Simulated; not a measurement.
How long does r²SCAN take for C2H5B2Na?

C2H5B2Na has 10 atoms, and is taken here as neutral and with spin multiplicity 1. A run at the r²SCAN-D4/def2-SVP level (96 basis functions) needed 2.1 s, on 2 threads of an Arm Neoverse V1. Every run below took under ten seconds.

Neighbour distances include: Na–C 2.43 Å, Na–B 2.41 Å, C–C 1.33 Å, B–C 1.44 to 1.53 Å. Single points, run with an electronic-structure code. Each one ran with 2 threads of an Arm Neoverse V1.

Method     Basis                    Energy (hartree)  Wall time  Notes
r²SCAN-D4  def2-SVP (96 functions)  −290.87256        2.1 s      no search from other starts
HF         STO-3G (34 functions)    −286.24473        0.14 s

No ratio is drawn from the two times, since the runs differ in settings.

The r²SCAN-D4/def2-SVP run was launched with:
    dft run input.yaml --threads 2 --pin off --max-ram 4350MiB --events-out events.jsonl --progress --plain --runs-dir runs

Each time is the wall time of a single run on a shared host, where other jobs can slow it. The program was a development build of December 2026, and later builds may differ in speed. Unless noted, its times include a search for a lower state from other starts. The results hold for the settings shown, and need not be converged.
